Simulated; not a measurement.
# What r²SCAN and CCSD(T) cost for C2OSi

C2OSi (SMILES O=[C]C#[Si-]) has 4 atoms, and is taken here with a charge of −1 and with spin multiplicity 2. A run at the CCSD(T)/def2-SVPD level (87 basis functions) took 14 s, on 1 thread of an Arm Neoverse V1. Every run below took under a minute.

Neighbour distances: Si–C 1.74 Å, C–O 1.20 Å, C–C 1.28 Å. Single points, computed with an electronic-structure code. Settings: unrestricted. Hardware for each run: 1 thread of an Arm Neoverse V1.
- PBE0 (def2-TZVPD, 157 functions; also forces): 19 s; energy −440.66359 hartree
- MP2 (def2-TZVPPD, 162 functions; 8 frozen orbitals): 15 s; energy −440.16333 hartree, correlation energy −0.62104 hartree
- CCSD(T) (def2-SVPD, 87 functions; 8 frozen orbitals): 14 s; energy −439.83499 hartree, correlation energy −0.56571 hartree

No ratio to PBE0/def2-TZVPD is drawn for MP2/def2-TZVPPD or CCSD(T)/def2-SVPD, since the runs differ in settings. The highest filled level lies above zero in at least one run, where the extra charge is then held only by the finite basis.

Another geometry was used too. Neighbour distances: Si–C 1.78 Å, C–O 1.24 Å, C–C 1.24 Å. Single point, computed with an electronic-structure code. Settings: def2-SVPD (87 functions); unrestricted; no search from other starts. r²SCAN-D4 took 23 s on 1 thread of an Arm Neoverse V1. Result: energy −440.58188 hartree.

The CCSD(T)/def2-SVPD run was launched with `dft run input.yaml --threads 1 --pin off --max-ram 2610MiB --events-out events.jsonl --progress --plain --runs-dir runs`.

Each time is the wall time of a single run on a shared host, where other jobs can slow it. The program was a development build of December 2026, and later builds may differ in speed. Unless noted, its times include a search for a lower state from other starts. Results belong to these settings; their convergence is not shown here.
